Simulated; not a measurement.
# What PBE and CCSD(T) cost for Ca2O2

Ca2O2 has 4 atoms, and is taken here as neutral and with spin multiplicity 3, which need not be its ground state. A run at the CCSD(T)/def2-TZVPP level (134 basis functions) took 27 s, on 4 threads of an Intel Xeon 6975P-C (Granite Rapids), building on an earlier run. Every run below took under a minute.

Neighbour distances: Ca–Ca 3.38 Å, Ca–O 2.08 Å. Single points, computed with an electronic-structure code. Settings: unrestricted; no search from other starts; started from an earlier run. Each run used 4 threads of an Intel Xeon 6975P-C (Granite Rapids).

| Method | Basis | Energy (hartree) | Correlation energy (hartree) | Wall time | Notes |
| --- | --- | --- | --- | --- | --- |
| PBE-D4 | def2-TZVP (134 functions) | −1505.16188 | – | 1.4 s |  |
| B97M-V | def2-TZVP (134 functions) | −1505.35605 | – | 5.5 s |  |
| r²SCAN-D4 | def2-TZVP (134 functions) | −1505.60548 | – | 3.2 s |  |
| B3LYP-D4 | def2-TZVP (134 functions) | −1505.78178 | – | 2.1 s |  |
| PBE0-D4 | def2-TZVP (134 functions) | −1505.22022 | – | 1.9 s |  |
| ωB97M-V | def2-TZVP (134 functions) | −1505.61887 | – | 18 s |  |
| MP2 | def2-TZVP (134 functions) | −1504.19276 | −0.85940 | 2.0 s | 12 frozen orbitals |
| RPA@PBE | def2-TZVP (134 functions) | −1504.63580 | −1.39504 | 2.0 s | 12 frozen orbitals |
| CCSD(T) | def2-TZVPP (134 functions) | −1504.26750 | −0.93413 | 27 s | 12 frozen orbitals |

No ratio to PBE-D4/def2-TZVP is drawn for the higher levels, because of different settings or a start from an earlier run. The T1 diagnostic reaches 0.079, so coupled cluster is less dependable here than usual.

The CCSD(T)/def2-TZVPP run was launched with `dft run in.yaml --threads 4 --pin off --events-out ev --progress --plain --max-ram 3916MiB`.

Each time is the wall time of a single run on a shared host, where other jobs can slow it. The program was a development build of December 2026, and later builds may differ in speed. The results hold for the settings shown, and need not be converged.
